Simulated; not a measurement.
# C48H18S16: results and run times by method

C48H18S16 (SMILES c1cc2sc(-c3cc4sc(-c5cc6sc(-c7cc8sc(-c9cc%10sc(-c%11cc%12sc(-c%13cc%14sc(-c%15cc%16sccc%16s%15)cc%14s%13)cc%12s%11)cc%10s9)cc8s7)cc6s5)cc4s3)cc2s1) has 82 atoms, and is taken here as neutral and with spin multiplicity 1. A run at the MP2/def2-SVP level (1050 basis functions) took 38 s, on one NVIDIA H100 GPU and 11 threads of an AMD EPYC 7R13 (Zen 3), building on an earlier run.

Neighbour distances: C–S 1.74 to 1.77 Å, C–C 1.38 to 1.44 Å, C–H 1.10 Å. Single points, computed with an electronic-structure code. Settings: no search from other starts. Hardware for each run: one NVIDIA H100 GPU and 11 threads of an AMD EPYC 7R13 (Zen 3).

| Method | Basis | Energy (hartree) | Correlation energy (hartree) | HOMO–LUMO gap (eV) | Dipole (D) | Wall time | Notes |
| --- | --- | --- | --- | --- | --- | --- | --- |
| PBE-D4 | def2-TZVP (2188 functions) | −8207.14553 | – | 1.23 | – | 12 s | density fitting; started from an earlier run |
| r²SCAN-D4 | def2-SVP (1050 functions) | −8206.36223 | – | 1.35 | 0.11 | 9.5 s | density fitting; started from an earlier run; also forces |
| HF | 6-31G (676 functions) | −8186.78566 | – | 6.36 | – | 4.3 s | density fitting |
| B3LYP | cc-pVDZ (1050 functions) | −8211.32857 | – | – | – | 9.5 s | density fitting |
| PBE0-D4 | def2-TZVP (2188 functions) | −8207.68605 | – | 2.33 | – | 22 s | density fitting; started from an earlier run |
| MP2 | def2-SVP (1050 functions) | −8193.38391 | −8.35506 | – | – | 38 s | 128 frozen orbitals; started from an earlier run |

No ratio to PBE-D4/def2-TZVP is drawn for the higher levels, because of different settings or a start from an earlier run.

The MP2/def2-SVP run was launched with `dft run in.yaml --threads 11 --pin off --events-out ev --progress --plain --max-ram 110592MiB --backend cuda --devices 0, --max-vram 75GiB`.

Each time is the wall time of a single run on a host shared with other jobs, which makes it rough. The program was a development build of December 2026, and later builds may differ in speed. The results hold for the settings shown, and need not be converged.
